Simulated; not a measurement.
# What PBE and r²SCAN cost for TiZnO3

The system is a crystal of composition TiZnO3. A run at the r²SCAN level (10 atoms, 6×6×6 k mesh) needed 13 s, on 2 threads of an Arm Neoverse V2. Every run below took under a minute.

Cell: 10 atoms, space group R-3, edges of 5.474 Å, angles of 55.2°, 10.30 Å³ per atom. Single points with forces and stress, computed with an electronic-structure code. Settings: a 6×6×6 k mesh; no spin polarisation. Each one ran with 2 threads of an Arm Neoverse V2.
- PBE (plane waves to 420 eV with PAW; also bands on a path): 7.0 s; gap 3.15 eV, pressure 6.0 GPa, largest force 0.024 eV/Å
- r²SCAN (plane waves to 500 eV with PAW): 13 s; gap 3.54 eV, pressure 0.0 GPa, largest force 0.002 eV/Å

No ratio is drawn from the two times, since the runs differ in settings.

The r²SCAN run was launched with `dft run input.yaml --threads 2 --pin off --max-ram 3686MiB --backend cpu --events-out ev --progress --plain --runs-dir out`.

Times are wall-clock times, each measured once on a shared host, where other jobs can slow it. The program was a development build of December 2026, and later builds may differ in speed. Gaps are read on the k mesh, which can miss the band edges. The results hold for the settings shown, and need not be converged.
